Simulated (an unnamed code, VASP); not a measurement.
# Timings for CuAl: r²SCAN

The system is a crystal of composition CuAl. A relaxation of cell and atoms at the r²SCAN level (4 atoms, 12×12×12 k mesh) took 2.5 min in the unnamed code, on 1 thread of a virtual AMD Turin (Zen 5).

Starting cell: 4 atoms, space group R-3m, edges of 8.802 Å, angles of 18.5°, 14.95 Å³ per atom. Relaxation of cell and atoms, computed with the unnamed code. Settings: plane waves to 500 eV with PAW; a 12×12×12 k mesh; no spin polarisation. r²SCAN took 2.5 min on 1 thread of a virtual AMD Turin (Zen 5). Result: relaxed volume 13.51 Å³/atom, no gap.

Starting cell: 2 atoms, space group R-3m, edges of 4.340 Å, angles of 38°, 13.92 Å³ per atom. Relaxation of cell and atoms, run with VASP 6.6.1. Settings: plane waves to 600 eV with PAW (Al, Cu); a 24×24×24 k mesh; no spin polarisation; PBE with 1 MPI rank on an Intel Xeon. Result: relaxed volume 13.83 Å³/atom, no gap.

The r²SCAN run was launched with `dft run input.yaml --threads 1 --pin off --max-ram 2560MiB --backend cpu --events-out ev --progress --plain --runs-dir out`.

Times are wall-clock times, each measured once on a host shared with other jobs, which makes it rough. The unnamed code was a development build of December 2026, and later builds may differ in speed. The results hold for the settings shown, and need not be converged.
